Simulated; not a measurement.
# GeSi2H5Cl at 2 levels of theory: results, times and hardware

GeSi2H5Cl (SMILES [SiH3][GeH]1[SiH-][Cl+]1) has 9 atoms, and is taken here as neutral and with spin multiplicity 1. A run at the r²SCAN-D4/def2-SVP level (111 basis functions) finished in 2.4 s, on 2 threads of an Arm Neoverse V2.

Neighbour distances include: Ge–Cl 2.40 Å, Ge–Si 2.40 to 2.42 Å, Si–Cl 2.36 Å, Ge–H 1.59 Å. Single points, run with an electronic-structure code. Hardware for each run: 2 threads of an Arm Neoverse V2.

| Method | Basis | Energy (hartree) | HOMO–LUMO gap (eV) | Wall time | Notes |
| --- | --- | --- | --- | --- | --- |
| r²SCAN-D4 | def2-SVP (111 functions) | −3118.50048 | 2.92 | 2.4 s | no search from other starts |
| HF | STO-3G (50 functions) | −3080.45262 | – | 0.28 s |  |

No cost ratio is given, since the runs differ in settings.

The r²SCAN-D4/def2-SVP run was launched with `dft run input.yaml --threads 2 --pin off --max-ram 4350MiB --events-out events.jsonl --progress --plain --runs-dir runs`.

Times are wall-clock times, each measured once on a host shared with other jobs, which makes it rough. The program was a development build of December 2026, and later builds may differ in speed. Unless noted, its times include a search for a lower state from other starts. The results hold for the settings shown, and need not be converged.
